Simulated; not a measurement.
# Ga2GeBr4 at 2 levels of theory: results, times and hardware

The system is a crystal of composition Ga2GeBr4. A run at the r²SCAN level (14 atoms, 4×2×6 k mesh) needed 1.7 min, on 1 thread of an Arm Neoverse V2. Every run below took under five minutes.

Cell: 14 atoms, space group Pbam, edges of 8.069, 13.041 and 4.233 Å, angles of 90°, 31.81 Å³ per atom. Single points, run with an electronic-structure code. Settings: a 4×2×6 k mesh; no spin polarisation. Hardware for each run: 1 thread of an Arm Neoverse V2.

| Method | Basis | Gap (eV) | Pressure (GPa) | Largest force (eV/Å) | Wall time | Notes |
| --- | --- | --- | --- | --- | --- | --- |
| PBE | PAW, 420 eV | 2.06 | – | – | 95 s | started from an earlier run; also analysis of states |
| r²SCAN | PAW, 500 eV | 2.31 | −0.8 | 0.071 | 1.7 min | also forces and stress |

No ratio is drawn from the two times, since the runs differ in settings.

The r²SCAN run was launched with `dft run input.yaml --threads 1 --pin off --max-ram 2560MiB --backend cpu --events-out ev --progress --plain --runs-dir out`.

Each time is the wall time of a single run on a host shared with other jobs, which makes it rough. The times of the program are those of a development build of December 2026. Gaps are read on the k mesh, which can miss the band edges. Results belong to these settings; their convergence is not shown here.
